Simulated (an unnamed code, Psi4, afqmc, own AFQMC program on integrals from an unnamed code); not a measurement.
The cost of calculations on SiH3O2

SiH3O2 has 6 atoms, and is taken here as neutral and with spin multiplicity 2. A run at the AFQMC/CISD/def2-TZVP level (117 basis functions) finished in afqmc, building on an earlier run.

Neighbour distances: Si–O 1.67 Å, Si–H 1.50 Å, O–H 0.96 to 0.97 Å. Single points, run with the unnamed code. Settings: def2-TZVP (117 functions); unrestricted. Each one ran with 1 thread of an Intel Xeon 6975P-C (Granite Rapids).

Method   Energy (hartree)  Correlation energy (hartree)  Wall time  Notes
PBE      −441.55127        –                             1.8 s
r²SCAN   −441.76368        –                             3.3 s
HF       −440.53844        –                             1.0 s
B3LYP    −441.88447        –                             2.1 s
PBE0-D4  −441.57987        –                             1.9 s
ωB97M-V  −441.79049        –                             6.6 s
B2PLYP   −441.64300        –                             3.6 s      7 frozen orbitals
MP2      −441.11294        −0.57449                      1.9 s      7 frozen orbitals
RPA@PBE  −441.40849        −0.91240                      3.3 s      7 frozen orbitals
CCSD(T)  −441.14906        −0.61061                      22 s       7 frozen orbitals

No ratio to PBE is drawn for the higher levels, since the runs differ in settings. MP2 gives 94 % of the correlation energy of CCSD(T).

Another geometry was used too. Neighbour distances: Si–O 1.66 to 1.67 Å, Si–H 1.50 Å, O–H 0.96 Å. Single point, run with afqmc (an in-house AFQMC program). Settings: def2-TZVP (117 functions); unrestricted; 19 correlated electrons; integrals made beforehand. AFQMC/CISD (phaseless, with the CISD trial state; statistical error 0.45 millihartree) result: energy −441.15197 hartree.

Neighbour distances at the start: Si–O 1.59 to 1.62 Å, Si–H 1.47 Å, O–H 0.96 to 1.03 Å. Geometry optimisation, run with the unnamed code. Settings: def2-SVP (61 functions); unrestricted. PBE0 took 29 s on one NVIDIA H100 GPU and 1 thread of an AMD EPYC 7R13 (Zen 3). Result: energy −441.27623 hartree, dipole 2.11 D.

Another geometry was used too. Neighbour distances: Si–O 1.64 to 1.65 Å, Si–H 1.50 Å, O–H 0.96 Å. Single points, computed with Psi4 1.11. Settings: unrestricted.

Method  Basis                        Energy (hartree)  Correlation energy (hartree)  Dipole (D)  Notes
PBE     def2-TZVP (117 functions)    −441.55228        –                             1.83        also forces
HSE06   def2-TZVP (117 functions)    −441.60874        –                             1.92
PWPB95  jun-cc-pVTZ (163 functions)  −441.70908        –                             –           7 frozen orbitals; density fitting; density fitting for correlation
MP2     6-31G** (61 functions)       −440.87120        −0.44019                      –           7 frozen orbitals

No ratio to PBE/def2-TZVP is drawn for HSE06/def2-TZVP, PWPB95/jun-cc-pVTZ or MP2/6-31G**, since the runs differ in hardware or settings.

The AFQMC/CISD/def2-TZVP run was launched with:
    afqmc ham --method phaseless --trial cisd --walkers 1100 --populations 20 --least-time 60 --time-step 0.005 --steps-per-block 50 --equilibration-blocks 28 --max-blocks 4000 --target-error 0.00026 --factor-cut 1e-05 --start spin_pure --seed 8329 --release-times 0.24,0.51,0.99,1.5 --release-step 0.03 --release-every 4 --taylor-order 6

Each time is the wall time of a single run on a host shared with other jobs, which makes it rough. Other jobs may have used the GPU too. The unnamed code was a development build of December 2026, and later builds may differ in speed. Unless noted, its times include a search for a lower state from other starts. The results hold for the settings shown, and need not be converged.
